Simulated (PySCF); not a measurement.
# How long does PBE0 take for C2H11NOSi2?

C2H11NOSi2 (SMILES COC[SiH2]N[SiH3]) has 17 atoms, and is taken here as neutral and with spin multiplicity 1. An NMR calculation at the PBE0/pcSseg-1 level (171 basis functions) finished in 55 s in PySCF, on 1 thread of an Intel Xeon at 2.5 GHz. Every run below took under five minutes.

Neighbour distances include: Si–N 1.74 to 1.75 Å, Si–C 1.91 Å, C–O 1.40 to 1.41 Å, Si–H 1.49 to 1.50 Å. NMR calculations, run with PySCF 2.14.0 (with in-house routines). Settings: pcSseg-1 (171 functions); density fitting. Hardware for each run: 1 thread of an Intel Xeon at 2.5 GHz.

| Method | Mean C shielding (ppm) | Mean H shielding (ppm) | HOMO–LUMO gap (eV) | Wall time | Notes |
| --- | --- | --- | --- | --- | --- |
| PBE0 | 126.0 | 27.56 | 7.64 | 55 s | continuum solvent, dichloromethane |
| ωB97X-D | 126.1 | 27.81 | 11.31 | 78 s |  |

No cost ratio is given, since the runs differ in settings.

Times are wall-clock times, each measured once on a shared host, where other jobs can slow it. Results belong to these settings; their convergence is not shown here.
